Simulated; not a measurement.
# Timings for H4SeS: PBE, CCSD(T) and more

H4SeS (SMILES S.[SeH2]) has 6 atoms, and is taken here as neutral and with spin multiplicity 1. A run at the CCSD(T)/def2-TZVPPD level (176 basis functions) took 39 s, on 2 threads of an Arm Neoverse V1. Every run below took under a minute.

Neighbour distances: Se–H 1.47 Å, S–H 1.34 Å. No bond of normal length joins H2S and H2Se, which come within 2.71 Å. Single points, computed with an electronic-structure code. Each run used 2 threads of an Arm Neoverse V1.

| Method | Basis | Energy (hartree) | Correlation energy (hartree) | HOMO–LUMO gap (eV) | Wall time | Notes |
| --- | --- | --- | --- | --- | --- | --- |
| PBE-D4 | def2-TZVPPD (176 functions) | −2801.61894 | – | – | 1.6 s |  |
| revPBE-D4 | def2-TZVPPD (176 functions) | −2801.89641 | – | – | 1.7 s |  |
| B97M-V | def2-TZVPPD (176 functions) | −2801.61741 | – | – | 8.5 s |  |
| r²SCAN-D4 | def2-TZVPPD (176 functions) | −2802.11454 | – | – | 3.6 s |  |
| HF | STO-3G (31 functions) | −2769.00440 | – | – | 0.10 s |  |
| B3LYP-D4 | def2-TZVPPD (176 functions) | −2802.22380 | – | – | 2.8 s |  |
| PBE0-D4 | def2-TZVPPD (176 functions) | −2801.73131 | – | 6.62 | 2.4 s |  |
| ωB97M-V | def2-TZVPPD (176 functions) | −2801.98299 | – | – | 8.0 s |  |
| B2PLYP | def2-TZVPPD (176 functions) | −2801.64703 | – | – | 4.2 s | 14 frozen orbitals |
| MP2 | def2-QZVPPD (309 functions) | −2800.57350 | −0.80298 | – | 11 s | 14 frozen orbitals |
| CCSD(T) | def2-TZVPPD (176 functions) | −2800.25293 | −0.54065 | – | 39 s | 14 frozen orbitals |

On like hardware and at like settings, ωB97M-V/def2-TZVPPD took about 5.2 times as long as PBE-D4/def2-TZVPPD, B2PLYP/def2-TZVPPD about 2.7 times and CCSD(T)/def2-TZVPPD about 25 times. No ratio to PBE-D4/def2-TZVPPD is drawn for MP2/def2-QZVPPD, since the runs differ in settings.

The CCSD(T)/def2-TZVPPD run was launched with `dft run in.yaml --threads 2 --pin off --events-out ev --progress --plain --max-ram 5222MiB`.

Each time is the wall time of a single run on a host shared with other jobs, which makes it rough. The times of the program are those of a development build of December 2026. Unless noted, its times include a search for a lower state from other starts. Results belong to these settings; their convergence is not shown here.
